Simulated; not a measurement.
How long does CCSD(T) take for C3H8BGaO?

C3H8BGaO has 14 atoms, and is taken here as neutral and with spin multiplicity 1. A run at the CCSD(T)/def2-SVP level (142 basis functions) finished in 23 s, on 2 threads of an Intel Xeon 6975P-C (Granite Rapids). Every run below took under a minute.

Neighbour distances include: Ga–O 2.06 Å, Ga–C 1.96 to 2.44 Å, Ga–B 2.56 Å, C–O 1.26 Å. Single points, computed with an electronic-structure code. Hardware for each run: 2 threads of an Intel Xeon 6975P-C (Granite Rapids).

Method   Basis                       Energy (hartree)  Correlation energy (hartree)  Wall time  Notes
MP2      def2-TZVPP (315 functions)  −2142.20711       −1.08034                      13 s       14 frozen orbitals
CCSD(T)  def2-SVP (142 functions)    −2141.60858       −0.98034                      23 s       14 frozen orbitals

No cost ratio is given, since the runs differ in settings.

The CCSD(T)/def2-SVP run was launched with:
    dft run input.yaml --threads 2 --pin off --max-ram 5220MiB --events-out events.jsonl --progress --plain --runs-dir runs

Each time is the wall time of a single run on a host shared with other jobs, which makes it rough. The program was a development build of December 2026, and later builds may differ in speed. Unless noted, its times include a search for a lower state from other starts. Results belong to these settings; their convergence is not shown here.
